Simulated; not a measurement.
# Timings for BHOF: PBE, CCSD(T) and more

BHOF has 4 atoms, and is taken here with a charge of +1 and with spin multiplicity 1. A run at the CCSD(T)/def2-TZVPP level (107 basis functions) took 1.1 s, on 2 threads of an Intel Xeon 6975P-C (Granite Rapids). Every run below took under ten seconds.

Neighbour distances: B–F 1.40 Å, B–O 1.18 Å, F–H 0.97 Å. Single points, computed with an electronic-structure code. Settings: def2-TZVPP (107 functions). Each run used 2 threads of an Intel Xeon 6975P-C (Granite Rapids).

| Method | Energy (hartree) | Correlation energy (hartree) | HOMO–LUMO gap (eV) | Wall time | Notes |
| --- | --- | --- | --- | --- | --- |
| PBE-D4 | −200.02627 | – | – | 0.30 s |  |
| r²SCAN-D4 | −200.13822 | – | – | 0.55 s |  |
| B3LYP-D4 | −200.23950 | – | – | 0.40 s |  |
| PBE0-D4 | −200.02123 | – | 8.15 | 0.35 s |  |
| ωB97M-V | −200.18273 | – | – | 0.95 s |  |
| CCSD(T) | −199.89600 | −0.59454 | – | 1.1 s | 3 frozen orbitals |

No ratio to PBE-D4 is drawn for the higher levels, because of a very short run.

The CCSD(T) run was launched with `dft run in.yaml --threads 2 --pin off --events-out ev --progress --plain --max-ram 4352MiB`.

Each time is the wall time of a single run on a shared host, where other jobs can slow it. The times of the program are those of a development build of December 2026. Unless noted, its times include a search for a lower state from other starts. Results belong to these settings; their convergence is not shown here.
